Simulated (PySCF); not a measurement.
# What ωB97X-D and PBE0 cost for C7H8S

C7H8S (SMILES C=CCc1cccs1) has 16 atoms, and is taken here as neutral and with spin multiplicity 1. An NMR calculation at the PBE0/pcSseg-1 level (183 basis functions) took 54 s in PySCF, on 1 thread of an Intel Xeon at 2.5 GHz.

Neighbour distances: C–S 1.72 to 1.73 Å, C–C 1.32 to 1.50 Å, C–H 1.07 to 1.09 Å. NMR calculation, run with PySCF 2.14.0 (with in-house routines). Settings: pcSseg-1 (183 functions); density fitting. PBE0 took 54 s on 1 thread of an Intel Xeon at 2.5 GHz. Result: mean C shielding 64.3 ppm, mean H shielding 26.10 ppm, HOMO–LUMO gap 6.18 eV.

Another geometry was used too. Neighbour distances: C–S 1.72 to 1.73 Å, C–C 1.33 to 1.50 Å, C–H 1.09 to 1.10 Å. TDDFT calculation with polarisability, run with PySCF 2.14.0 (with in-house routines). Settings: def2-SVPD (231 functions); density fitting; continuum solvent, benzene. ωB97X-D (6 singlets) took 92 s on 1 thread of an Arm Neoverse N1. Result: lowest singlet excitation 5.49 eV, HOMO–LUMO gap 9.60 eV.

Times are wall-clock times, each measured once on a host shared with other jobs, which makes it rough. Results belong to these settings; their convergence is not shown here.
